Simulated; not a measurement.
# GeNH2SF at 2 levels of theory: results, times and hardware

GeNH2SF (SMILES N[S]#[Ge][F]) has 6 atoms, and is taken here as neutral and with spin multiplicity 3, which need not be its ground state. A run at the r²SCAN-D4/def2-SVP level (88 basis functions) needed 3.3 s, on 2 threads of an Arm Neoverse V1. Every run below took under ten seconds.

Neighbour distances: Ge–S 2.33 Å, Ge–F 1.87 Å, N–S 1.72 Å, N–H 1.01 to 1.02 Å. Single points, computed with an electronic-structure code. Settings: unrestricted. Each one ran with 2 threads of an Arm Neoverse V1.

| Method | Basis | Energy (hartree) | Wall time | Notes |
| --- | --- | --- | --- | --- |
| r²SCAN-D4 | def2-SVP (88 functions) | −2630.34926 | 3.3 s | no search from other starts |
| HF | STO-3G (39 functions) | −2597.75448 | 1.5 s |  |

No ratio is drawn from the two times, since the runs differ in settings.

The r²SCAN-D4/def2-SVP run was launched with `dft run input.yaml --threads 2 --pin off --max-ram 4350MiB --events-out events.jsonl --progress --plain --runs-dir runs`.

Times are wall-clock times, each measured once on a host shared with other jobs, which makes it rough. The times of the program are those of a development build of December 2026. Unless noted, its times include a search for a lower state from other starts. Results belong to these settings; their convergence is not shown here.
